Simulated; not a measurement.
# How long does PBE0 take for AgN3H9?

AgN3H9 has 13 atoms, and is taken here with a charge of +2 and with spin multiplicity 2. A run at the PBE0-D4/def2-TZVP level (187 basis functions) finished in 9.0 s, on 4 threads of an Arm Neoverse V1, building on an earlier run.

Neighbour distances: Ag–N 2.29 to 2.30 Å, N–H 1.02 Å. Single points, run with an electronic-structure code. Settings: def2-TZVP (187 functions); unrestricted; no search from other starts; core potential; started from an earlier run. Each run used 4 threads of an Arm Neoverse V1.
- PBE-D4: 3.4 s; energy −315.91646 hartree
- r²SCAN-D4: 13 s; energy −316.06176 hartree
- PBE0-D4: 9.0 s; energy −315.90069 hartree

No ratio to PBE-D4 is drawn for r²SCAN-D4 or PBE0-D4, because of a start from an earlier run.

The PBE0-D4 run was launched with `dft run in.yaml --threads 4 --pin off --events-out ev --progress --plain --max-ram 3916MiB`.

Each time is the wall time of a single run on a host shared with other jobs, which makes it rough. The times of the program are those of a development build of December 2026. The results hold for the settings shown, and need not be converged.
